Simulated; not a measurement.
# Timings for YbSc2: PBE and r²SCAN

The system is a crystal of composition YbSc2. A run at the r²SCAN level (3 atoms, 12×12×12 k mesh) finished in 44 s, on 1 thread of an Intel Xeon 6975P-C (Granite Rapids).

Cell: 3 atoms, space group R-3m, edges of 8.368 Å, angles of 23.4°, 27.01 Å³ per atom. Single points with forces and stress, computed with an electronic-structure code. Settings: a 12×12×12 k mesh; no spin polarisation. Each one ran with 1 thread of an Intel Xeon 6975P-C (Granite Rapids).
- PBE (plane waves to 420 eV with PAW; also bands on a path, DOS, Bader charges, populations and fields on a grid): 41 s; no gap, pressure 0.0 GPa, largest force 0.000 eV/Å
- r²SCAN (plane waves to 500 eV with PAW): 44 s; no gap, pressure 0.1 GPa, largest force 0.039 eV/Å

No ratio is drawn from the two times, since the runs differ in settings.

The r²SCAN run was launched with `dft run input.yaml --threads 1 --pin off --max-ram 2560MiB --backend cpu --events-out ev --progress --plain --runs-dir out`.

Each time is the wall time of a single run on a shared host, where other jobs can slow it. The program was a development build of December 2026, and later builds may differ in speed. Results belong to these settings; their convergence is not shown here.
